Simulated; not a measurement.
# C3H8BI: results and run times by method

C3H8BI has 13 atoms, and is taken here as neutral and with spin multiplicity 1. A run at the r²SCAN-D4/def2-SVP level (122 basis functions) finished in 2.3 s, on 2 threads of an Arm Neoverse V1. Every run below took under ten seconds.

Neighbour distances include: C–I 2.22 Å, B–I 2.38 Å, C–C 1.50 to 1.52 Å, B–C 1.56 Å. Single points, computed with an electronic-structure code. Each run used 2 threads of an Arm Neoverse V1.
- r²SCAN-D4 (def2-SVP, 122 functions; no search from other starts; core potential): 2.3 s; energy −441.58432 hartree
- HF (STO-3G, 55 functions): 0.48 s; energy −6991.94509 hartree

No cost ratio is given, since the runs differ in settings.

The r²SCAN-D4/def2-SVP run was launched with `dft run input.yaml --threads 2 --pin off --max-ram 4350MiB --events-out events.jsonl --progress --plain --runs-dir runs`.

Times are wall-clock times, each measured once on a host shared with other jobs, which makes it rough. The program was a development build of December 2026, and later builds may differ in speed. Unless noted, its times include a search for a lower state from other starts. The results hold for the settings shown, and need not be converged.
